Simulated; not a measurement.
C4H5NOS: results and run times by method

C4H5NOS (SMILES Nc1cc(O)cs1) has 12 atoms, and is taken here as neutral and with spin multiplicity 1. A run at the CCSD(T)/def2-SVP level (127 basis functions) finished in 36 s, on 2 threads of an Arm Neoverse V1.

Neighbour distances include: C–S 1.74 Å, C–O 1.36 Å, C–N 1.38 Å, C–C 1.38 to 1.43 Å. Single points, computed with an electronic-structure code. Each run used 2 threads of an Arm Neoverse V1.

Method   Basis                       Energy (hartree)  Correlation energy (hartree)  Wall time  Notes
MP2      def2-TZVPP (298 functions)  −682.57302        −1.25256                      20 s       11 frozen orbitals
CCSD(T)  def2-SVP (127 functions)    −681.93532        −1.08433                      36 s       11 frozen orbitals

No ratio is drawn from the two times, since the runs differ in settings.

Another geometry was used too. Neighbour distances include: C–S 1.73 to 1.74 Å, C–O 1.36 Å, C–N 1.38 Å, C–C 1.36 to 1.42 Å. Single point, run with an electronic-structure code. Settings: def2-SVP (127 functions); no search from other starts. r²SCAN-D4 took 3.6 s on 2 threads of an Arm Neoverse V1. Result: energy −683.06571 hartree, HOMO–LUMO gap 4.33 eV.

The CCSD(T)/def2-SVP run was launched with:
    dft run input.yaml --threads 2 --pin off --max-ram 5220MiB --events-out events.jsonl --progress --plain --runs-dir runs

Each time is the wall time of a single run on a host shared with other jobs, which makes it rough. The program was a development build of December 2026, and later builds may differ in speed. Unless noted, its times include a search for a lower state from other starts. Results belong to these settings; their convergence is not shown here.
